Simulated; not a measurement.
# Timings for Cu10I10: PBEsol and HSE06

The system is a slab of composition Cu10I10. A run at the HSE06 level (20 atoms, 4×3×1 k mesh) took 45 s, on one NVIDIA GB300 GPU and 8 threads of an Arm Neoverse V2. Every run below took under ten minutes.

Cell: 20 atoms, edges of 4.201, 5.941 and 31.904 Å, angles of 90°. Single point with forces, populations and analysis of states, computed with an electronic-structure code. Settings: plane waves to 420 eV with PAW; a 4×3×1 k mesh; no spin polarisation. HSE06 took 45 s on one NVIDIA GB300 GPU and 8 threads of an Arm Neoverse V2. Result: gap 2.90 eV, largest force 0.444 eV/Å.

Another structure of this composition, at the start: 20 atoms, edges of 5.939, 4.200 and 34.899 Å, angles of 90°. Relaxation of the atoms, run with an electronic-structure code. Settings: plane waves to 420 eV with PAW (an earlier set); a 4×6×1 k mesh; no spin polarisation. PBEsol took 7.1 min on 8 threads of an Arm Neoverse V1. Result: gap 1.40 eV.

The HSE06 run was launched with `dft run in.yaml --threads 8 --pin off --max-ram 118750MiB --runs-dir r --events-out ev --progress --plain --backend cuda --devices 0,`.

Each time is the wall time of a single run on a host shared with other jobs, which makes it rough. Other jobs may have used the GPU too. The times of the program are those of a development build of December 2026. Gaps lie between the cell's highest filled and lowest empty level on the k mesh. The results hold for the settings shown, and need not be converged.
